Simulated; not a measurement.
# The cost of calculations on C3H13B2NO

C3H13B2NO (SMILES BN(C)[BH2-][O+](C)C) has 20 atoms, and is taken here as neutral and with spin multiplicity 1. A run at the r²SCAN-D4/def2-SVP level (163 basis functions) took 2.3 s, on 2 threads of an Intel Xeon Platinum 8488C (Sapphire Rapids).

Neighbour distances include: C–O 1.41 Å, C–N 1.45 Å, B–O 1.77 Å, B–N 1.38 to 1.49 Å. Single points, computed with an electronic-structure code. Hardware for each run: 2 threads of an Intel Xeon Platinum 8488C (Sapphire Rapids).
- r²SCAN-D4 (def2-SVP, 163 functions; no search from other starts): 2.3 s; energy −301.41890 hartree
- HF (STO-3G, 48 functions): 0.34 s; energy −296.19296 hartree

No cost ratio is given, since the runs differ in settings.

The r²SCAN-D4/def2-SVP run was launched with `dft run input.yaml --threads 2 --pin off --max-ram 5220MiB --events-out events.jsonl --progress --plain --runs-dir runs`.

Each time is the wall time of a single run on a shared host, where other jobs can slow it. The program was a development build of December 2026, and later builds may differ in speed. Unless noted, its times include a search for a lower state from other starts. Results belong to these settings; their convergence is not shown here.
